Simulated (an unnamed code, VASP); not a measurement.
# RbCu2Br3: results and run times by method

The system is a crystal of composition RbCu2Br3. A relaxation of cell and atoms at the r²SCAN+rVV10 level (6 atoms, 6×6×6 k mesh) took 58 min in VASP, with 1 MPI rank on an Intel Xeon.

Starting cell: 6 atoms, space group P6/mmm, edges of 6.896, 6.896 and 3.534 Å, angles of 90°, 90° and 120°, 24.25 Å³ per atom. Relaxation of cell and atoms, computed with VASP 6.6.1. Settings: plane waves to 660 eV with PAW (Br, Cu, Rb_sv); a 6×6×6 k mesh; no spin polarisation. r²SCAN+rVV10 took 58 min with 1 MPI rank on an Intel Xeon. Result: relaxed volume 24.99 Å³/atom, gap 0.12 eV.

The time of r²SCAN+rVV10 includes a first relaxation with PBE, which took 12 min.

Starting cell: 6 atoms, space group P6/mmm, edges of 7.078, 7.078 and 3.906 Å, angles of 90°, 90° and 120°, 28.24 Å³ per atom. Relaxation of cell and atoms, run with the unnamed code. Settings: plane waves to 420 eV with PAW; a 6×6×6 k mesh; no spin polarisation; PBEsol. Result: relaxed volume 24.25 Å³/atom, no gap.

Each step of the r²SCAN+rVV10 run was launched with `mpirun -np 1 vasp_std > vasp.out`.

Each time is the wall time of a single run on a host shared with other jobs, which makes it rough. Gaps are read on the k mesh, which can miss the band edges. Results belong to these settings; their convergence is not shown here.
